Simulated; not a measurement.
# C2H6BO: results and run times by method

C2H6BO (SMILES C[CH+]BO) has 10 atoms, and is taken here with a charge of +1 and with spin multiplicity 1. A run at the CCSD(T)/def2-TZVPP level (208 basis functions) finished in 97 s, on 2 threads of an Arm Neoverse V1.

Neighbour distances include: B–O 1.33 Å, C–C 1.39 Å, B–C 1.59 Å, O–H 0.97 Å. Single points, run with an electronic-structure code. Settings: def2-TZVPP (208 functions). Each one ran with 2 threads of an Arm Neoverse V1.
- PBE-D4: 2.9 s; energy −179.44178 hartree
- r²SCAN-D4: 4.6 s; energy −179.56864 hartree
- B3LYP-D4: 3.1 s; energy −179.69305 hartree
- PBE0-D4: 4.7 s; energy −179.46110 hartree, HOMO–LUMO gap 6.56 eV
- ωB97M-V: 11 s; energy −179.59342 hartree
- CCSD(T) (4 frozen orbitals): 97 s; energy −179.29961 hartree, correlation energy −0.70904 hartree

With matching settings and hardware, r²SCAN-D4 took about 1.6 times as long as PBE-D4, ωB97M-V about 3.7 times and CCSD(T) about 34 times.

The CCSD(T) run was launched with `dft run in.yaml --threads 2 --pin off --events-out ev --progress --plain --max-ram 4352MiB`.

Times are wall-clock times, each measured once on a shared host, where other jobs can slow it. The program was a development build of December 2026, and later builds may differ in speed. Unless noted, its times include a search for a lower state from other starts. Results belong to these settings; their convergence is not shown here.
